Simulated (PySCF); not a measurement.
# Timings for C3H7BrGe: PW91 and PBE0

C3H7BrGe (SMILES [Br][GeH2][CH]1CC1) has 12 atoms, and is taken here as neutral and with spin multiplicity 1. A TDDFT calculation at the PBE0/def2-SVPD level (195 basis functions) finished in 31 s in PySCF, on 1 thread of an Arm Neoverse V2.

Neighbour distances include: Ge–Br 2.28 Å, Ge–C 1.96 Å, C–C 1.49 to 1.50 Å, Ge–H 1.51 to 1.52 Å. TDDFT calculations with polarisability, computed with PySCF 2.14.0 (with in-house routines). Settings: def2-SVPD (195 functions); density fitting. Each run used 1 thread of an Arm Neoverse V2.
- PW91 (3 singlets and 5 triplets; continuum solvent, tetrahydrofuran): 20 s; lowest singlet excitation 5.82 eV, HOMO–LUMO gap 5.71 eV
- PBE0 (6 singlets and 2 triplets): 31 s; lowest singlet excitation 6.35 eV, HOMO–LUMO gap 7.74 eV

No ratio is drawn from the two times, since the runs differ in settings.

Each time is the wall time of a single run on a shared host, where other jobs can slow it. Results belong to these settings; their convergence is not shown here.
